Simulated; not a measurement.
# C2HBCl2 at 8 levels of theory: results, times and hardware

C2HBCl2 has 6 atoms, and is taken here with a charge of +1 and with spin multiplicity 2. A run at the CCSD(T)/def2-TZVPP level (191 basis functions) took 2.0 min, on 4 threads of an Intel Xeon Platinum 8259CL (Cascade Lake). Every run below took under five minutes.

Neighbour distances: B–Cl 1.74 Å, C–C 1.21 Å, B–C 1.51 Å, C–H 1.07 Å. Single points, run with an electronic-structure code. Settings: unrestricted. Each run used 4 threads of an Intel Xeon Platinum 8259CL (Cascade Lake).

| Method | Basis | Energy (hartree) | Correlation energy (hartree) | Wall time | Notes |
| --- | --- | --- | --- | --- | --- |
| PBE-D4 | def2-TZVPP (191 functions) | −1021.26400 | – | 10 s |  |
| r²SCAN-D4 | def2-TZVPP (191 functions) | −1021.64578 | – | 14 s |  |
| B3LYP-D4 | def2-TZVPP (191 functions) | −1021.80427 | – | 8.5 s |  |
| PBE0-D4 | def2-TZVPP (191 functions) | −1021.32801 | – | 9.0 s |  |
| ωB97M-V | def2-TZVPP (191 functions) | −1021.66965 | – | 31 s |  |
| B2PLYP | def2-TZVPP (191 functions) | −1021.40164 | – | 16 s | 13 frozen orbitals |
| MP2 | def2-QZVPP (341 functions) | −1020.52778 | −0.76435 | 83 s | 13 frozen orbitals |
| CCSD(T) | def2-TZVPP (191 functions) | −1020.52849 | −0.79434 | 2.0 min | 13 frozen orbitals |

No ratio to PBE-D4/def2-TZVPP is drawn for the higher levels, because of different settings or searches for a lower state.

The CCSD(T)/def2-TZVPP run was launched with `dft run in.yaml --threads 4 --pin off --events-out ev --progress --plain --max-ram 10444MiB`.

Times are wall-clock times, each measured once on a shared host, where other jobs can slow it. The program was a development build of December 2026, and later builds may differ in speed. Unless noted, its times include a search for a lower state from other starts. The results hold for the settings shown, and need not be converged.
